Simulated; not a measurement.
# CHAlSeSn at 4 levels of theory: results, times and hardware

CHAlSeSn has 5 atoms, and is taken here as neutral and with spin multiplicity 1. A run at the CCSD(T)/def2-SVP level (95 basis functions) took 16 s, on 1 thread of an Arm Neoverse V1. Every run below took under a minute.

Neighbour distances include: Sn–Se 2.64 Å, Sn–C 2.21 Å, Al–Se 2.69 Å, C–Se 2.17 Å. Single points, run with an electronic-structure code. Settings: core potential. Each one ran with 1 thread of an Arm Neoverse V1.
- PBE0 (def2-TZVPD, 202 functions; also forces): 18 s; energy −2896.57641 hartree, HOMO–LUMO gap 2.69 eV, dipole 3.41 D
- MP2 (def2-TZVPP, 185 functions; 19 frozen orbitals): 14 s; energy −2894.37587 hartree, correlation energy −0.80378 hartree
- CCSD(T) (def2-SVP, 95 functions; 19 frozen orbitals): 16 s; energy −2893.69423 hartree, correlation energy −0.55596 hartree

No ratio to PBE0/def2-TZVPD is drawn for MP2/def2-TZVPP or CCSD(T)/def2-SVP, since the runs differ in settings.

Another geometry was used too. Neighbour distances include: Sn–Se 2.49 Å, Sn–C 2.20 Å, Al–Se 2.67 Å, C–Se 2.10 Å. Single point, run with an electronic-structure code. Settings: def2-SVP (95 functions); no search from other starts; core potential. r²SCAN-D4 took 4.2 s on 1 thread of an Arm Neoverse V1. Result: energy −2896.60821 hartree.

The CCSD(T)/def2-SVP run was launched with `dft run input.yaml --threads 1 --pin off --max-ram 2610MiB --events-out events.jsonl --progress --plain --runs-dir runs`.

Times are wall-clock times, each measured once on a shared host, where other jobs can slow it. The times of the program are those of a development build of December 2026. Unless noted, its times include a search for a lower state from other starts. The results hold for the settings shown, and need not be converged.
